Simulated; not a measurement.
# Timings for Lu2PN: PBE, HSE06 and more

The system is a crystal of composition Lu2PN. A run at the HSE06 level (4 atoms, 4×4×4 k mesh) finished in 22 s, on 4 threads of an Arm Neoverse V1. Every run below took under five minutes.

Cell: 4 atoms, space group R-3m, edges of 6.378 Å, angles of 32.6°, 16.79 Å³ per atom. Single points with forces and stress, computed with an electronic-structure code. Settings: no spin polarisation.

| Method | Basis | k mesh | Gap (eV) | Pressure (GPa) | Largest force (eV/Å) | Wall time | Hardware | Notes |
| --- | --- | --- | --- | --- | --- | --- | --- | --- |
| PBE | PAW, 420 eV | 6×6×6 | none | 1.3 | 0.046 | 1.7 s | 4 threads, Arm Neoverse V1 |  |
| r²SCAN | PAW, 500 eV | 8×8×8 | none | 0.0 | 0.000 | 29 s | 2 threads, Arm Neoverse N1 | also bands on a path |
| HSE06 | PAW, 420 eV | 4×4×4 | none | 2.2 | 0.050 | 22 s | 4 threads, Arm Neoverse V1 | also fields on a grid |

No ratio to PBE is drawn for r²SCAN or HSE06, since the runs differ in hardware or settings.

Starting cell: 4 atoms, space group R-3m, edges of 6.413 Å, angles of 32.5°, 16.96 Å³ per atom. Relaxation of cell and atoms, run with an electronic-structure code. Settings: plane waves to 500 eV with PAW; an 8×8×8 k mesh; no spin polarisation. r²SCAN took 2.2 min on 2 threads of an Arm Neoverse N1. Result: relaxed volume 16.79 Å³/atom, no gap.

The HSE06 run was launched with `dft run input.yaml --threads 4 --pin off --max-ram 3686MiB --backend cpu --events-out ev --progress --plain --runs-dir out`.

Times are wall-clock times, each measured once on a shared host, where other jobs can slow it. The program was a development build of December 2026, and later builds may differ in speed. The 4×4×4 mesh is coarse, and a denser one would cost more. Results belong to these settings; their convergence is not shown here.
